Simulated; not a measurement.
GaO: results and run times by method

GaO has 2 atoms, and is taken here with a charge of −1 and with spin multiplicity 3, which need not be its ground state. A run at the CCSDT(Q)/aug-cc-pVTZ level (105 basis functions) took 48 s, on one NVIDIA H100 GPU and 2 threads of an AMD EPYC 7R13 (Zen 3). Every run below took under five minutes.

Neighbour distances: Ga–O 1.71 Å. Single points, run with an electronic-structure code. Settings: aug-cc-pVTZ (105 functions).

Method    Energy (hartree)  Correlation energy (hartree)  Wall time  Hardware                                            Notes
PBE       −1999.73496       –                             38 s       1 × NVIDIA H100 + 2 threads, AMD EPYC 7R13 (Zen 3)  unrestricted
B97M-V    −1999.69664       –                             46 s       1 × NVIDIA H100 + 2 threads, AMD EPYC 7R13 (Zen 3)  unrestricted
r²SCAN    −2000.04924       –                             24 s       1 × NVIDIA H100 + 2 threads, AMD EPYC 7R13 (Zen 3)  unrestricted
HF        −1998.13184       –                             30 s       1 thread, AMD EPYC 7R13 (Zen 3)                     unrestricted
B3LYP     −2000.14730       –                             34 s       1 × NVIDIA H100 + 2 threads, AMD EPYC 7R13 (Zen 3)  unrestricted
PBE0      −1999.75854       –                             14 s       1 × NVIDIA H100 + 2 threads, AMD EPYC 7R13 (Zen 3)  unrestricted
ωB97M-V   −1999.96407       –                             37 s       1 × NVIDIA H100 + 2 threads, AMD EPYC 7R13 (Zen 3)  unrestricted
B2PLYP    −1999.63514       –                             43 s       1 × NVIDIA H100 + 2 threads, AMD EPYC 7R13 (Zen 3)  15 frozen orbitals; unrestricted
RPA@PBE   −1998.57155       −0.50247                      30 s       1 × NVIDIA H100 + 2 threads, AMD EPYC 7R13 (Zen 3)  15 frozen orbitals; unrestricted
CCSD(T)   −1998.43843       −0.33809                      66 s       1 × NVIDIA H100 + 2 threads, AMD EPYC 7R13 (Zen 3)  15 frozen orbitals; restricted open-shell
CCSDT(Q)  −1998.43988       −0.33953                      48 s       1 × NVIDIA H100 + 2 threads, AMD EPYC 7R13 (Zen 3)  15 frozen orbitals; restricted open-shell

No ratio to PBE is drawn for the higher levels, because of different settings or searches for a lower state. The highest filled level lies above zero in at least one run, where the extra charge is then held only by the finite basis. CCSDT(Q) lies 1.45 millihartree below CCSD(T). A busy host probably lengthened the run of PBE0.

The CCSDT(Q) run was launched with:
    dft run in.yaml --threads 2 --pin off --events-out ev --progress --plain --max-ram 24576MiB --backend cuda --devices 0, --max-vram 18GiB

Times are wall-clock times, each measured once on a host shared with other jobs, which makes it rough. Other jobs may have used the GPU too. The program was a development build of December 2026, and later builds may differ in speed. Unless noted, its times include a search for a lower state from other starts. Results belong to these settings; their convergence is not shown here.
